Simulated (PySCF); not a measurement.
# C4H5N2O at 2 levels of theory: results, times and hardware

C4H5N2O (SMILES [O-]N1C=CCN=C1) has 12 atoms, and is taken here with a charge of −1 and with spin multiplicity 1. A run at the M06/ma-def2-TZVP level (275 basis functions) finished in 39 s in PySCF, on 1 thread of an Arm Neoverse V1.

Neighbour distances: N–O 1.33 Å, C–N 1.30 to 1.45 Å, C–C 1.36 to 1.50 Å, C–H 1.09 to 1.12 Å. Single points, computed with PySCF 2.14.0 (with in-house routines). Settings: ma-def2-TZVP (275 functions); density fitting. Each one ran with 1 thread of an Arm Neoverse V1.

| Method | Energy (hartree) | HOMO–LUMO gap (eV) | Wall time |
| --- | --- | --- | --- |
| M06 | −340.00342 | 1.86 | 39 s |
| ωB97X-D3(BJ) | −340.34448 | 5.93 | 18 s |

No ratio is drawn from the two times, since the runs differ in settings. The highest filled level lies above zero in at least one run, where the extra charge is then held only by the finite basis.

Times are wall-clock times, each measured once on a shared host, where other jobs can slow it. Results belong to these settings; their convergence is not shown here.
